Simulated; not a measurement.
# What r²SCAN and PBE0 cost for GaH2OCl

GaH2OCl has 5 atoms, and is taken here as neutral and with spin multiplicity 1. A geometry optimisation at the PBE0-D4/def2-SVP level (74 basis functions) finished in 27 s, on 1 thread of an Arm Neoverse V2. Every run below took under a minute.

Neighbour distances at the start: Ga–O 1.79 Å, Cl–H 1.33 Å, O–H 0.96 Å. No bond of normal length joins GaHO and HCl, which come within 2.77 Å. Geometry optimisation, computed with an electronic-structure code. Settings: def2-SVP (74 functions). PBE0-D4 took 27 s on 1 thread of an Arm Neoverse V2. Result: energy −2460.57664 hartree, dipole 2.18 D.

Neighbour distances at the start: Ga–O 1.79 Å, Cl–H 1.33 Å, O–H 0.96 Å. No bond of normal length joins GaHO and HCl, which come within 2.77 Å. Geometry optimisation, run with an electronic-structure code. Settings: def2-SVP (74 functions). r²SCAN-D4 took 16 s on 2 threads of an Intel Xeon Platinum 8259CL (Cascade Lake). Result: energy −2460.98501 hartree, dipole 2.06 D.

The PBE0-D4 run was launched with `dft run input.yaml --threads 1 --pin off --max-ram 2048MiB --backend cpu --events-out ev --progress --plain --runs-dir out`.

Times are wall-clock times, each measured once on a shared host, where other jobs can slow it. The times of the program are those of a development build of December 2026. Unless noted, its times include a search for a lower state from other starts. The results hold for the settings shown, and need not be converged.
